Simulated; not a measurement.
# The cost of calculations on BPNH7O

BPNH7O has 11 atoms, and is taken here as neutral and with spin multiplicity 1. A geometry optimisation at the PBE0-D4/6-31G* level (78 basis functions) finished in 51 s, on 1 thread of an Arm Neoverse V1.

Neighbour distances at the start include: B–P 1.92 Å, B–N 1.39 Å, P–H 1.42 Å, O–H 0.97 to 0.98 Å. No bond of normal length joins BPNH5 and H2O, which come within 2.54 Å. Geometry optimisation, computed with an electronic-structure code. Settings: 6-31G* (78 functions). PBE0-D4 took 51 s on 1 thread of an Arm Neoverse V1. Result: energy −500.07705 hartree, dipole 2.27 D.

Neighbour distances at the start include: B–P 1.92 Å, B–N 1.40 Å, P–H 1.43 to 1.44 Å, O–H 0.98 to 0.99 Å. No bond of normal length joins BPNH5 and H2O, which come within 2.43 Å. Geometry optimisation, run with an electronic-structure code. Settings: 6-31G* (78 functions). PBE-D4 took 37 s on 1 thread of an Arm Neoverse V1. Result: energy −500.03042 hartree, dipole 2.36 D.

The PBE0-D4 run was launched with `dft run input.yaml --threads 1 --pin off --max-ram 2048MiB --backend cpu --events-out ev --progress --plain --runs-dir out`.

Times are wall-clock times, each measured once on a host shared with other jobs, which makes it rough. The times of the program are those of a development build of December 2026. Unless noted, its times include a search for a lower state from other starts. Results belong to these settings; their convergence is not shown here.
